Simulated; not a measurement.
# What PBE and CCSDT(Q) cost for Si2HO

Si2HO has 4 atoms, and is taken here as neutral and with spin multiplicity 4, which need not be its ground state. A run at the CCSDT(Q)/cc-pVDZ level (55 basis functions) needed 75 s, on 1 thread of an Arm Neoverse V2. Every run below took under five minutes.

Neighbour distances: Si–Si 2.29 Å, Si–O 1.53 Å, Si–H 1.50 Å. Single points, computed with an electronic-structure code. Settings: unrestricted. Each one ran with 1 thread of an Arm Neoverse V2.

| Method | Basis | Energy (hartree) | Correlation energy (hartree) | Wall time | Notes |
| --- | --- | --- | --- | --- | --- |
| PBE | cc-pVDZ (55 functions) | −654.32229 | – | 1.3 s |  |
| r²SCAN | cc-pVDZ (55 functions) | −654.60662 | – | 3.2 s |  |
| HF | cc-pVDZ (55 functions) | −653.20725 | – | 1.5 s |  |
| B3LYP | cc-pVDZ (55 functions) | −654.72046 | – | 1.8 s |  |
| PBE0 | cc-pVDZ (55 functions) | −654.36496 | – | 1.9 s |  |
| ωB97M-V | cc-pVDZ (55 functions) | −654.61839 | – | 9.0 s |  |
| B2PLYP | cc-pVDZ (55 functions) | −654.37358 | – | 3.8 s | 11 frozen orbitals |
| MP2 | def2-SVP (55 functions) | −653.28373 | −0.32567 | 3.2 s | 11 frozen orbitals; also forces |
| RPA@PBE | cc-pVDZ (55 functions) | −653.72684 | −0.56269 | 2.4 s | 11 frozen orbitals |
| CCSD(T) | cc-pVDZ (55 functions) | −653.57323 | −0.36599 | 14 s | 11 frozen orbitals |
| CCSDT(Q) | cc-pVDZ (55 functions) | −653.57715 | −0.36990 | 75 s | 11 frozen orbitals |

No ratio to PBE/cc-pVDZ is drawn for the higher levels, because of different settings or searches for a lower state. CCSDT(Q)/cc-pVDZ lies 3.92 millihartree below CCSD(T)/cc-pVDZ.

The CCSDT(Q)/cc-pVDZ run was launched with `dft run in.yaml --threads 1 --pin off --events-out ev --progress --plain --max-ram 2393MiB`.

Each time is the wall time of a single run on a host shared with other jobs, which makes it rough. The program was a development build of December 2026, and later builds may differ in speed. Unless noted, its times include a search for a lower state from other starts. The results hold for the settings shown, and need not be converged.
